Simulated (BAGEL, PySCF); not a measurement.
How long does B3LYP take for C3H4ClO?

C3H4ClO (SMILES CC(Cl)C#[O+]) has 9 atoms, and is taken here with a charge of +1 and with spin multiplicity 1. A run at the B3LYP/def2-SVP level (94 basis functions) needed 12 s in BAGEL, on 1 thread of an Arm Neoverse V1.

Neighbour distances: C–Cl 1.86 Å, C–O 1.12 Å, C–C 1.40 to 1.52 Å, C–H 1.09 to 1.10 Å. Single points, run with BAGEL 1.2.2. Settings: def2-SVP (94 functions); density fitting with qzvpp-jkfit. Each one ran with 1 thread of an Arm Neoverse V1.

Method  Energy (hartree)  HOMO–LUMO gap (eV)  Wall time
HF      −649.68599        14.30               1.8 s
B3LYP   −651.53949        6.03                12 s
PBE0    −651.15514        6.58                11 s

No ratio to HF is drawn for B3LYP or PBE0, because of a very short run.

Another geometry was used too. Neighbour distances: C–Cl 1.87 Å, C–O 1.12 Å, C–C 1.40 to 1.52 Å, C–H 1.09 to 1.10 Å. NMR calculation with fields on a grid, run with PySCF 2.14.0 (with in-house routines). Settings: 6-31G (57 functions); density fitting. LDA took 9.6 s on 1 thread of an Arm Neoverse N1. Result: mean C shielding 129.8 ppm, mean H shielding 28.71 ppm, HOMO–LUMO gap 3.80 eV.

The B3LYP/def2-SVP run was launched with:
    BAGEL_NUM_THREADS=1 BAGEL job.json > job.out

Each time is the wall time of a single run on a shared host, where other jobs can slow it. The results hold for the settings shown, and need not be converged.
